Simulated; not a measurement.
# How long does r²SCAN take for C4H6FNO2?

C4H6FNO2 (SMILES COC(F)=CNC=O) has 14 atoms, and is taken here as neutral and with spin multiplicity 1. A run at the r²SCAN-D4/def2-SVP level (142 basis functions) finished in 1.5 s, on 4 threads of an Arm Neoverse V2. Every run below took under ten seconds.

Neighbour distances include: C–F 1.36 Å, C–O 1.20 to 1.43 Å, C–N 1.35 to 1.40 Å, C–C 1.33 Å. Single points, run with an electronic-structure code. Hardware for each run: 4 threads of an Arm Neoverse V2.
- r²SCAN-D4 (def2-SVP, 142 functions; no search from other starts): 1.5 s; energy −460.46464 hartree
- HF (STO-3G, 46 functions): 0.18 s; energy −452.49944 hartree

No cost ratio is given, since the runs differ in settings.

The r²SCAN-D4/def2-SVP run was launched with `dft run input.yaml --threads 4 --pin off --max-ram 7830MiB --events-out events.jsonl --progress --plain --runs-dir runs`.

Each time is the wall time of a single run on a shared host, where other jobs can slow it. The program was a development build of December 2026, and later builds may differ in speed. Unless noted, its times include a search for a lower state from other starts. Results belong to these settings; their convergence is not shown here.
